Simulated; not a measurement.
# Timings for LiMg7O8: PBE and HSE06

The system is a supercell of composition LiMg7O8 with a charge of −1 per cell. A relaxation of the atoms at the HSE06 level (16 atoms, 2×2×2 k mesh) finished in 92 s, on 8 threads of an Intel Xeon at 2.1 GHz (Emerald Rapids). Every run below took under five minutes.

Starting cell: 16 atoms, edges of 5.941 Å, angles of 60°, 9.27 Å³ per atom. Relaxation of the atoms, computed with an electronic-structure code. Further output: fields on a grid. Settings: plane waves to 420 eV with PAW; a 2×2×2 k mesh; no spin polarisation. HSE06 took 92 s on 8 threads of an Intel Xeon at 2.1 GHz (Emerald Rapids). Result: gap 6.61 eV.

Another structure of this composition, at the start: 16 atoms, edges of 6.015 Å, angles of 60°, 9.62 Å³ per atom. Relaxation of the atoms, computed with an electronic-structure code. Further output: fields on a grid. Settings: plane waves to 420 eV with PAW; a 2×2×2 k mesh; no spin polarisation. PBE took 22 s on 4 threads of an AMD EPYC (Zen 3). Result: gap 4.48 eV.

The HSE06 run was launched with `dft run input.yaml --threads 8 --pin off --max-ram 20480MiB --backend cpu --events-out ev --progress --plain --runs-dir out`.

Times are wall-clock times, each measured once on a shared host, where other jobs can slow it. The times of the program are those of a development build of December 2026. Gaps lie between the cell's highest filled and lowest empty level on the k mesh. The results hold for the settings shown, and need not be converged.
